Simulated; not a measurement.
Timings for C3H: PBE, CCSD(T) and more

C3H (SMILES C1#C[CH]1) has 4 atoms, and is taken here as neutral and with spin multiplicity 2. A run at the CCSD(T)/def2-QZVPP level (198 basis functions) needed 29 s, on 4 threads of an Intel Xeon at 2.7 GHz. Every run below took under a minute.

Neighbour distances: C–C 1.36 to 1.37 Å, C–H 1.08 Å. Single points, run with an electronic-structure code. Settings: unrestricted. Each run used 4 threads of an Intel Xeon at 2.7 GHz.

Method     Basis                       Energy (hartree)  Correlation energy (hartree)  Wall time  Notes
LDA        def2-TZVPP                  −113.64780        –                             0.98 s
PBE-D4     def2-TZVPP                  −114.57713        –                             1.4 s
r²SCAN-D4  def2-TZVPP                  −114.65460        –                             2.2 s
B3LYP-D4   def2-TZVPP                  −114.72875        –                             1.2 s
PBE0-D4    def2-SVP (47 functions)     −114.45434        –                             0.72 s
ωB97M-V    def2-TZVPP                  −114.68393        –                             2.7 s
B2PLYP     def2-TZVPP                  −114.62253        –                             2.1 s      3 frozen orbitals
CCSD(T)    def2-TZVPP                  −114.46222        −0.45134                      5.2 s      3 frozen orbitals
CCSD(T)    def2-QZVPP (198 functions)  −114.49099        −0.47554                      29 s       3 frozen orbitals

No ratio to PBE-D4/def2-TZVPP is drawn for the higher levels, because of different settings or searches for a lower state.

The CCSD(T)/def2-QZVPP run was launched with:
    dft run input.yaml --threads 4 --pin off --max-ram 10240MiB --backend cpu --events-out ev --progress --plain --runs-dir out

Each time is the wall time of a single run on a shared host, where other jobs can slow it. The program was a development build of December 2026, and later builds may differ in speed. Unless noted, its times include a search for a lower state from other starts. The results hold for the settings shown, and need not be converged.
